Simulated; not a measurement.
How long does r²SCAN take for AlSnH4OCl?

AlSnH4OCl has 8 atoms, and is taken here with a charge of +1 and with spin multiplicity 2. A run at the r²SCAN-D4/def2-SVP level (96 basis functions) took 4.8 s, on 2 threads of an Intel Xeon Platinum 8259CL (Cascade Lake). Every run below took under a minute.

Neighbour distances: Sn–Cl 2.33 Å, Al–O 1.70 Å, Al–H 1.59 to 1.67 Å, O–H 0.96 Å. No bond of normal length joins AlH4O and SnCl, which come within 2.64 Å. Single points, computed with an electronic-structure code. Settings: unrestricted. Hardware for each run: 2 threads of an Intel Xeon Platinum 8259CL (Cascade Lake).

Method     Basis                    Energy (hartree)  Wall time  Notes
r²SCAN-D4  def2-SVP (96 functions)  −993.99805        4.8 s      no search from other starts; core potential
HF         STO-3G (54 functions)    −6732.83121       12 s

No ratio is drawn from the two times, since the runs differ in settings.

The r²SCAN-D4/def2-SVP run was launched with:
    dft run input.yaml --threads 2 --pin off --max-ram 4350MiB --events-out events.jsonl --progress --plain --runs-dir runs

Each time is the wall time of a single run on a host shared with other jobs, which makes it rough. The program was a development build of December 2026, and later builds may differ in speed. Unless noted, its times include a search for a lower state from other starts. Results belong to these settings; their convergence is not shown here.
